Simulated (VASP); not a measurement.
# LiTi at 2 levels of theory: results, times and hardware

The system is a crystal of composition LiTi. A run at the r²SCAN level (2 atoms, 7×7×7 k mesh) needed 77 s in VASP, with 1 MPI rank on an Intel Xeon Platinum 8481C (Sapphire Rapids). Every run below took under five minutes.

Cell: 2 atoms, space group Pm-3m, edges of 3.175 Å, angles of 90°, 16.00 Å³ per atom. Single points, computed with VASP 6.6.1. Settings: no spin polarisation.
- PBE (plane waves to 520 eV with PAW (Li_sv, Ti_sv); 9×9×9 mesh): 15 s with 1 MPI rank on an Intel Xeon Platinum 8488C (Sapphire Rapids); no gap
- r²SCAN (plane waves to 830 eV with PAW (Li_sv, Ti_sv); 7×7×7 mesh; also fields on a grid): 77 s with 1 MPI rank on an Intel Xeon Platinum 8481C (Sapphire Rapids); no gap, pressure 0.2 GPa

No ratio is drawn from the two times, since the runs differ in hardware and settings. The time of r²SCAN includes a first step with PBE, which took 15 s.

Each step of the r²SCAN run was launched with `mpirun -np 1 vasp_std > vasp.out`.

Times are wall-clock times, each measured once on a shared host, where other jobs can slow it. Results belong to these settings; their convergence is not shown here.
